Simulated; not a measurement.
# TiGa20As20Cl4: results and run times by method

The system is a slab of composition TiGa20As20Cl4. A run at the HSE06-D3(BJ) level (45 atoms, 3×2×1 k mesh) needed 55 s, on one NVIDIA H100 GPU and 4 threads of an AMD EPYC 7R13 (Zen 3).

Cell: 45 atoms, edges of 7.995, 11.306 and 23.495 Å, angles of 90°. Single points, run with an electronic-structure code. Settings: a 3×2×1 k mesh; no spin polarisation. Hardware for each run: one NVIDIA H100 GPU and 4 threads of an AMD EPYC 7R13 (Zen 3).

| Method | Basis | Gap (eV) | Largest force (eV/Å) | Wall time | Notes |
| --- | --- | --- | --- | --- | --- |
| PBE | PAW, 420 eV | 0.26 | 1.476 | 6.6 s | also forces |
| RPBE | PAW, 420 eV | 0.33 | 1.620 | 7.8 s | also forces |
| r²SCAN | PAW, 500 eV | 0.50 | 1.582 | 6.9 s | also forces |
| HSE06-D3(BJ) | PAW, 420 eV | 0.88 | – | 55 s |  |

No ratio to PBE is drawn for r²SCAN or HSE06-D3(BJ), since the runs differ in settings. From PBE to HSE06-D3(BJ) the gap goes from 0.26 to 0.88 eV. The forces show that the atoms are well away from equilibrium.

Each time is the wall time of a single run on a shared host, where other jobs can slow it. Other jobs may have used the GPU too. The times of the program are those of a development build of December 2026. Gaps lie between the cell's highest filled and lowest empty level on the k mesh. Results belong to these settings; their convergence is not shown here.
